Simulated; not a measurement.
# W18S35Cl at 4 levels of theory: results, times and hardware

The system is a supercell of composition W18S35Cl with a charge of +1 per cell. A run at the HSE06 level (54 atoms, 1×1×1 shifted k mesh) finished in 92 s, on 8 threads of an Intel Xeon Platinum 8488C (Sapphire Rapids), building on an earlier run.

Cell: 54 atoms, edges of 9.381, 9.381 and 12.165 Å, angles of 90°, 90° and 120°, 17.17 Å³ per atom. Single points with forces, run with an electronic-structure code. Settings: a 1×1×1 shifted k mesh; no spin polarisation. Each run used 8 threads of an Intel Xeon Platinum 8488C (Sapphire Rapids).
- LDA (plane waves to 420 eV with PAW (an earlier set)): 6.6 s; gap 1.56 eV, largest force 0.474 eV/Å
- PBE (plane waves to 550 eV with PAW (an earlier set)): 10 s; gap 1.59 eV, largest force 0.016 eV/Å
- r²SCAN (plane waves to 500 eV with PAW (an earlier set)): 12 s; gap 1.71 eV, largest force 0.301 eV/Å
- HSE06 (plane waves to 420 eV with PAW (an earlier set); started from an earlier run; also populations and analysis of states): 92 s; largest force 0.534 eV/Å

No ratio to PBE is drawn for r²SCAN or HSE06, since the runs differ in settings. At one k point in this cell, the results of HSE06 may be off.

The HSE06 run was launched with `dft run input.yaml --threads 8 --pin off --max-ram 18841MiB --backend cpu --events-out ev --progress --plain --runs-dir out`.

Each time is the wall time of a single run on a host shared with other jobs, which makes it rough. The program was a development build of December 2026, and later builds may differ in speed. Gaps lie between the cell's highest filled and lowest empty level on the k mesh. The 1×1×1 mesh is coarse, and a denser one would cost more. The results hold for the settings shown, and need not be converged.
